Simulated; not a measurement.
Timings for Cu3F4: PBE, RPA@PBE and more

Cu3F4 has 7 atoms, and is taken here with a charge of −1 and with spin multiplicity 1. A run at the RPA@PBE/def2-TZVPD level (304 basis functions) finished in 15 s, on 4 threads of an Arm Neoverse V2, building on an earlier run. Every run below took under a minute.

Neighbour distances: Cu–Cu 2.51 Å, Cu–F 1.78 to 1.86 Å. Single points, run with an electronic-structure code. Each run used 4 threads of an Arm Neoverse V2.

Method     Basis                        Energy (hartree)  Correlation energy (hartree)  HOMO–LUMO gap (eV)  Wall time  Notes
PBE-D4     def2-TZVPD (304 functions)   −5320.34164       –                             2.45                4.6 s      no search from other starts; started from an earlier run
revPBE-D4  def2-TZVPD (304 functions)   −5321.00334       –                             2.45                4.7 s      no search from other starts; started from an earlier run
r²SCAN-D4  def2-TZVPD (304 functions)   −5321.24007       –                             2.80                9.5 s      no search from other starts; started from an earlier run
HF         6-31G (117 functions)        −5313.84929       –                             10.87               1.1 s      no search from other starts
B3LYP-D4   6-31G (117 functions)        −5320.39546       –                             4.01                2.5 s      no search from other starts
HSE06-D4   def2-TZVPD (304 functions)   −5320.27560       –                             4.19                11 s       no search from other starts; started from an earlier run
PBE0-D4    def2-TZVPD (304 functions)   −5320.30115       –                             4.96                13 s       no search from other starts; started from an earlier run
PBE-QIDH   def2-mTZVPP (195 functions)  −5319.45534       –                             –                   22 s       19 frozen orbitals; also forces
MP2        def2-TZVPD (304 functions)   −5317.35532       −2.40645                      –                   12 s       31 frozen orbitals; no search from other starts; started from an earlier run
RPA@PBE    def2-TZVPD (304 functions)   −5317.93533       −3.19642                      –                   15 s       31 frozen orbitals; no search from other starts; started from an earlier run

With matching settings and hardware, B3LYP-D4/6-31G took about 2.4 times as long as HF/6-31G. No ratio to HF/6-31G is drawn for the other higher levels, since the runs differ in settings.

The RPA@PBE/def2-TZVPD run was launched with:
    dft run in.yaml --threads 4 --pin off --events-out ev --progress --plain --max-ram 4787MiB

Times are wall-clock times, each measured once on a shared host, where other jobs can slow it. The program was a development build of December 2026, and later builds may differ in speed. Unless noted, its times include a search for a lower state from other starts. The results hold for the settings shown, and need not be converged.
